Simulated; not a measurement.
# The cost of calculations on In5N5

In5N5 has 10 atoms, and is taken here as neutral and with spin multiplicity 1. A run at the PBE0-D4/def2-TZVPD level (465 basis functions) finished in 4.8 min, on 4 threads of an Arm Neoverse V1. Every run below took under five minutes.

Neighbour distances: In–In 3.27 to 3.47 Å, In–N 2.14 to 2.61 Å, N–N 1.33 to 1.34 Å. Single points, run with an electronic-structure code. Settings: def2-TZVPD (465 functions); no search from other starts; core potential. Each one ran with 4 threads of an Arm Neoverse V1.

| Method | Energy (hartree) | HOMO–LUMO gap (eV) | Wall time | Notes |
| --- | --- | --- | --- | --- |
| PBE-D4 | −1224.31750 | – | 58 s | started from an earlier run |
| revPBE-D4 | −1224.79614 | – | 60 s | started from an earlier run |
| PBE0-D4 | −1224.24145 | 0.93 | 4.8 min |  |

No ratio to PBE-D4 is drawn for PBE0-D4, since the runs differ in settings.

The PBE0-D4 run was launched with `dft run in.yaml --threads 4 --pin off --events-out ev --progress --plain --max-ram 6963MiB`.

Times are wall-clock times, each measured once on a host shared with other jobs, which makes it rough. The program was a development build of December 2026, and later builds may differ in speed. The results hold for the settings shown, and need not be converged.
